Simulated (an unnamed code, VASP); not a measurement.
# Cd3Zn6Te9: results and run times by method

The system is an interface cell of composition Cd3Zn6Te9. A run at the HSE06 level (18 atoms, 4×4×1 k mesh) finished in 14 s in the unnamed code, on one NVIDIA GB200 GPU and 8 threads of an Arm Neoverse V2.

Cell: 18 atoms, edges of 4.589, 4.589 and 31.427 Å, angles of 90°, 90° and 120°. Single point with forces, populations and analysis of states, run with the unnamed code. Settings: plane waves to 420 eV with PAW; a 4×4×1 k mesh; no spin polarisation. HSE06 took 14 s on one NVIDIA GB200 GPU and 8 threads of an Arm Neoverse V2. Result: gap 1.53 eV, largest force 0.027 eV/Å.

The cell is the same as above. Single point with forces, stress and fields on a grid, run with VASP 6.6.1. Settings: plane waves to 400 eV with PAW (Cd, Te, Zn); a 6×6×1 k mesh; no spin polarisation. PBEsol result: gap 0.63 eV, largest force 0.011 eV/Å.

A busy host probably lengthened the run of PBEsol.

The HSE06 run was launched with `dft run in.yaml --threads 8 --pin off --max-ram 118750MiB --runs-dir r --events-out ev --progress --plain --backend cuda --devices 0, --max-vram 170GiB`.

Times are wall-clock times, each measured once on a host shared with other jobs, which makes it rough. Other jobs may have used the GPU too. The times of the unnamed code are those of a development build of December 2026. Gaps lie between the cell's highest filled and lowest empty level on the k mesh. The results hold for the settings shown, and need not be converged.
